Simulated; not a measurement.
# The cost of calculations on ZnH3SOCl

ZnH3SOCl has 7 atoms, and is taken here as neutral and with spin multiplicity 1. A geometry optimisation at the BHLYP-D4/def2-SVP level (96 basis functions) needed 42 s, on 2 threads of an Intel Xeon 6975P-C (Granite Rapids).

Neighbour distances at the start: Zn–Cl 2.11 Å, Zn–S 2.25 Å, S–H 1.34 Å, O–H 0.96 to 0.98 Å. No bond of normal length joins ZnHSCl and H2O, which come within 2.58 Å. Geometry optimisation, run with an electronic-structure code. Settings: def2-SVP (96 functions). BHLYP-D4 took 42 s on 2 threads of an Intel Xeon 6975P-C (Granite Rapids). Result: energy −2714.26998 hartree, dipole 4.21 D.

Neighbour distances at the start: Zn–Cl 2.12 Å, Zn–S 2.25 Å, S–H 1.37 Å, O–H 0.98 to 0.99 Å. No bond of normal length joins ZnHSCl and H2O, which come within 2.58 Å. Geometry optimisation, run with an electronic-structure code. Settings: def2-SVP (96 functions). PBE took 20 s on 2 threads of an Arm Neoverse V1. Result: energy −2713.60941 hartree, dipole 3.89 D.

The BHLYP-D4 run was launched with `dft run input.yaml --threads 2 --pin off --max-ram 3072MiB --backend cpu --events-out ev --progress --plain --runs-dir out`.

Times are wall-clock times, each measured once on a shared host, where other jobs can slow it. The times of the program are those of a development build of December 2026. Unless noted, its times include a search for a lower state from other starts. The results hold for the settings shown, and need not be converged.
